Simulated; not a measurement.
The cost of calculations on CH7GaSn

CH7GaSn (SMILES [CH3][GaH][SnH3]) has 10 atoms, and is taken here as neutral and with spin multiplicity 1. A run at the CCSD(T)/def2-TZVPP level (227 basis functions) needed 37 s, on 4 threads of an Intel Xeon 6975P-C (Granite Rapids). Every run below took under a minute.

Neighbour distances include: Ga–Sn 2.63 Å, Ga–C 1.97 Å, Sn–H 1.71 Å, Ga–H 1.58 Å. Single points, computed with an electronic-structure code. Settings: core potential. Hardware for each run: 4 threads of an Intel Xeon 6975P-C (Granite Rapids).

Method            Basis                       Energy (hartree)  Correlation energy (hartree)  HOMO–LUMO gap (eV)  Dipole (D)  Wall time  Notes
LDA               def2-TZVPP (227 functions)  −2177.66984       –                             3.38                –           0.65 s
BLYP-D4           def2-TZVPP (227 functions)  −2181.45800       –                             3.40                –           0.95 s
B97M-V            def2-TZVPP (227 functions)  −2181.10443       –                             3.78                –           3.7 s
r²SCAN-D4         def2-TZVPP (227 functions)  −2181.50909       –                             3.93                1.46        2.0 s      also forces
B3LYP-D3(BJ)-ATM  def2-TZVPP (227 functions)  −2181.61340       –                             –                   –           1.4 s
HSE06-D4          def2-TZVPP (227 functions)  −2181.16370       –                             4.50                –           1.6 s
PBE0-D4           def2-TZVPP (227 functions)  −2181.16978       –                             5.25                –           1.6 s
PBE-QIDH          def2-TZVPP (227 functions)  −2180.62570       –                             –                   –           2.8 s      14 frozen orbitals
MP2               def2-QZVPP (438 functions)  −2179.80642       −1.22370                      –                   –           10 s       14 frozen orbitals
RPA@PBE           def2-TZVPP (227 functions)  −2179.67706       −1.19850                      –                   –           2.5 s      14 frozen orbitals
CCSD(T)           def2-TZVPP (227 functions)  −2179.34364       −0.80484                      –                   –           37 s       14 frozen orbitals

At the same numerical settings on the same kind of machine, PBE-QIDH/def2-TZVPP took about 0.76 times as long as B97M-V/def2-TZVPP, RPA@PBE/def2-TZVPP about 0.69 times and CCSD(T)/def2-TZVPP about 10 times. A ratio under one can come from fewer iterations or a quieter host. No ratio to B97M-V/def2-TZVPP is drawn for MP2/def2-QZVPP, since the runs differ in settings.

The CCSD(T)/def2-TZVPP run was launched with:
    dft run in.yaml --threads 4 --pin off --events-out ev --progress --plain --max-ram 10444MiB

Times are wall-clock times, each measured once on a host shared with other jobs, which makes it rough. The times of the program are those of a development build of December 2026. Unless noted, its times include a search for a lower state from other starts. The results hold for the settings shown, and need not be converged.
